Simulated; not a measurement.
# Timings for WH3Cl2F: PBE, PBE0 and more

WH3Cl2F has 7 atoms, and is taken here as neutral and with spin multiplicity 1. A geometry optimisation at the PBE0-D4/def2-SVP level (97 basis functions) took 28 s, on 2 threads of an Arm Neoverse V1.

Neighbour distances at the start: W–Cl 2.39 Å, W–F 1.85 Å, W–H 1.72 Å. Geometry optimisations, run with an electronic-structure code. Settings: def2-SVP (97 functions); core potential.

| Method | Energy (hartree) | Dipole (D) | Wall time | Hardware |
| --- | --- | --- | --- | --- |
| PBE | −1088.42324 | 1.11 | 40 s | 1 thread, Arm Neoverse V1 |
| HF | −1086.21980 | 0.36 | 21 s | 1 thread, Arm Neoverse V2 |
| PBE0-D4 | −1088.43759 | 0.89 | 28 s | 2 threads, Arm Neoverse V1 |

No ratio to PBE is drawn for PBE0-D4, since the runs differ in hardware.

Neighbour distances at the start: W–Cl 2.25 Å, W–F 1.88 Å, W–H 1.69 to 1.72 Å. Geometry optimisation, run with an electronic-structure code. Settings: def2-SVP (97 functions); core potential. r²SCAN-D4 took 85 s on 2 threads of an Arm Neoverse V1. Result: energy −1088.78699 hartree, dipole 0.74 D.

The PBE0-D4 run was launched with `dft run input.yaml --threads 2 --pin off --max-ram 3072MiB --backend cpu --events-out ev --progress --plain --runs-dir out`.

Each time is the wall time of a single run on a shared host, where other jobs can slow it. The program was a development build of December 2026, and later builds may differ in speed. Unless noted, its times include a search for a lower state from other starts. Results belong to these settings; their convergence is not shown here.
